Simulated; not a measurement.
# CH2GeN: results and run times by method

CH2GeN (SMILES [CH]=[N+]=[GeH-]) has 5 atoms, and is taken here as neutral and with spin multiplicity 2. A run at the CCSD(T)/def2-SVP level (70 basis functions) took 7.2 s, on 1 thread of an Intel Xeon 6975P-C (Granite Rapids).

Neighbour distances: Ge–N 2.06 Å, C–N 1.16 Å, Ge–H 1.61 Å, C–H 1.07 Å. Single points, run with an electronic-structure code. Settings: unrestricted. Each one ran with 1 thread of an Intel Xeon 6975P-C (Granite Rapids).

| Method | Basis | Energy (hartree) | Correlation energy (hartree) | Dipole (D) | Wall time | Notes |
| --- | --- | --- | --- | --- | --- | --- |
| PBE0 | def2-TZVPD (146 functions) | −2170.63764 | – | 4.37 | 4.5 s | also forces |
| MP2 | def2-TZVPP (138 functions) | −2169.37673 | −0.56449 | – | 9.3 s | 11 frozen orbitals |
| CCSD(T) | def2-SVP (70 functions) | −2168.96340 | −0.52554 | – | 7.2 s | 11 frozen orbitals |

No ratio to PBE0/def2-TZVPD is drawn for MP2/def2-TZVPP or CCSD(T)/def2-SVP, since the runs differ in settings.

Another geometry was used too. Neighbour distances: Ge–N 1.80 Å, C–N 1.20 Å, Ge–H 1.62 Å, C–H 1.07 Å. Single point, computed with an electronic-structure code. Settings: def2-SVP (70 functions); unrestricted; no search from other starts. r²SCAN-D4 took 1.6 s on 1 thread of an Intel Xeon 6975P-C (Granite Rapids). Result: energy −2170.58358 hartree.

The CCSD(T)/def2-SVP run was launched with `dft run input.yaml --threads 1 --pin off --max-ram 2610MiB --events-out events.jsonl --progress --plain --runs-dir runs`.

Times are wall-clock times, each measured once on a host shared with other jobs, which makes it rough. The times of the program are those of a development build of December 2026. Unless noted, its times include a search for a lower state from other starts. Results belong to these settings; their convergence is not shown here.
